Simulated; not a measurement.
# C3H7BCa at 2 levels of theory: results, times and hardware

C3H7BCa has 12 atoms, and is taken here as neutral and with spin multiplicity 1. A run at the r²SCAN-D4/def2-SVP level (115 basis functions) finished in 3.3 s, on 2 threads of an Arm Neoverse V1. Every run below took under ten seconds.

Neighbour distances include: Ca–C 2.87 Å, Ca–B 2.24 Å, C–C 1.50 to 1.51 Å, B–C 1.60 Å. Single points, computed with an electronic-structure code. Hardware for each run: 2 threads of an Arm Neoverse V1.

| Method | Basis | Energy (hartree) | Wall time | Notes |
| --- | --- | --- | --- | --- |
| r²SCAN-D4 | def2-SVP (115 functions) | −820.55263 | 3.3 s | no search from other starts |
| HF | STO-3G (40 functions) | −810.52636 | 0.20 s |  |

No ratio is drawn from the two times, since the runs differ in settings.

The r²SCAN-D4/def2-SVP run was launched with `dft run input.yaml --threads 2 --pin off --max-ram 4350MiB --events-out events.jsonl --progress --plain --runs-dir runs`.

Times are wall-clock times, each measured once on a host shared with other jobs, which makes it rough. The program was a development build of December 2026, and later builds may differ in speed. Unless noted, its times include a search for a lower state from other starts. The results hold for the settings shown, and need not be converged.
